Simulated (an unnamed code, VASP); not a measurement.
Timings for CuGaTe2: PBE and more

The system is a crystal of composition CuGaTe2.

Cell: 4 atoms, space group P-4m2, edges of 4.415, 4.415 and 5.774 Å, angles of 90°, 28.14 Å³ per atom. Single points with forces, stress and bands on a path, computed with the unnamed code. Settings: a 6×6×4 k mesh; no spin polarisation. Each one ran with 4 threads of an Arm Neoverse N1.

Method  Basis        Gap (eV)  Pressure (GPa)  Largest force (eV/Å)  Wall time
PBE     PAW, 420 eV  none      0.2             0.107                 7.3 s
r²SCAN  PAW, 500 eV  none      −1.5            0.001                 20 s

No ratio is drawn from the two times, since the runs differ in settings.

Another cell: 4 atoms, space group P-4m2, edges of 4.258, 4.258 and 6.029 Å, angles of 90°, 27.32 Å³ per atom. Single point with forces and stress, computed with VASP 6.6.1. Settings: plane waves to 520 eV with PAW (Cu, Ga_d, Te); a 4×4×4 k mesh; no spin polarisation; PBE0 with 4 MPI ranks on an Intel Xeon Platinum 8559C (Emerald Rapids). Result: gap 1.29 eV, pressure 0.2 GPa, largest force 0.253 eV/Å.

Each step of the PBE0 run was launched with:
    mpirun -np 4 vasp_std > vasp.out

Each time is the wall time of a single run on a shared host, where other jobs can slow it. The times of the unnamed code are those of a development build of December 2026. Gaps are read on the k mesh, which can miss the band edges. The results hold for the settings shown, and need not be converged.
